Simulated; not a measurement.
# What r²SCAN and PBE0 cost for AlSiH2ClF

AlSiH2ClF (SMILES [F][Al]([SiH2+])[Cl]) has 6 atoms, and is taken here with a charge of +1 and with spin multiplicity 1. A run at the PBE0/def2-TZVPD level (190 basis functions) needed 3.9 s, on 1 thread of an Intel Xeon 6975P-C (Granite Rapids).

Neighbour distances: Al–Cl 1.99 Å, Al–Si 2.50 Å, Al–F 1.64 Å, Si–H 1.48 Å. Single points, run with an electronic-structure code. Each one ran with 1 thread of an Arm Neoverse V2.
- r²SCAN-D4 (def2-SVP, 78 functions; no search from other starts): 2.6 s; energy −1092.44633 hartree, HOMO–LUMO gap 2.81 eV
- HF (STO-3G, 34 functions): 0.62 s; energy −1078.31296 hartree

No ratio is drawn from the two times, since the runs differ in settings.

Another geometry was used too. Neighbour distances: Al–Cl 2.09 Å, Al–Si 2.36 Å, Al–F 1.66 Å, Si–H 1.49 Å. Single point, run with an electronic-structure code. Settings: def2-TZVPD (190 functions). PBE0 took 3.9 s on 1 thread of an Intel Xeon 6975P-C (Granite Rapids). Result: energy −1092.55218 hartree.

The PBE0/def2-TZVPD run was launched with `dft run input.yaml --threads 1 --pin off --max-ram 2610MiB --events-out events.jsonl --progress --plain --runs-dir runs`.

Each time is the wall time of a single run on a shared host, where other jobs can slow it. The times of the program are those of a development build of December 2026. Unless noted, its times include a search for a lower state from other starts. The results hold for the settings shown, and need not be converged.
